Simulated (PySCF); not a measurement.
# What ωB97X and PBE0 cost for C3H2FNNa

C3H2FNNa has 8 atoms, and is taken here with a charge of +1 and with spin multiplicity 1. A run at the PBE0-D3(BJ)/aug-cc-pVDZ level (160 basis functions) needed 4.7 s in PySCF, on 1 thread of an Arm Neoverse V2. Every run below took under ten seconds.

Neighbour distances include: Na–F 2.18 Å, C–F 1.37 Å, C–N 1.16 Å, C–C 1.33 to 1.42 Å. Single points, computed with PySCF 2.14.0 (with in-house routines). Settings: density fitting. Hardware for each run: 1 thread of an Arm Neoverse V2.
- PBE0-D3(BJ) (aug-cc-pVDZ, 160 functions): 4.7 s; energy −431.80003 hartree, HOMO–LUMO gap 5.94 eV
- ωB97X-D3(BJ) (def2-TZVP, 199 functions): 7.1 s; energy −432.35056 hartree, HOMO–LUMO gap 9.62 eV

No ratio is drawn from the two times, since the runs differ in settings.

Times are wall-clock times, each measured once on a shared host, where other jobs can slow it. Results belong to these settings; their convergence is not shown here.
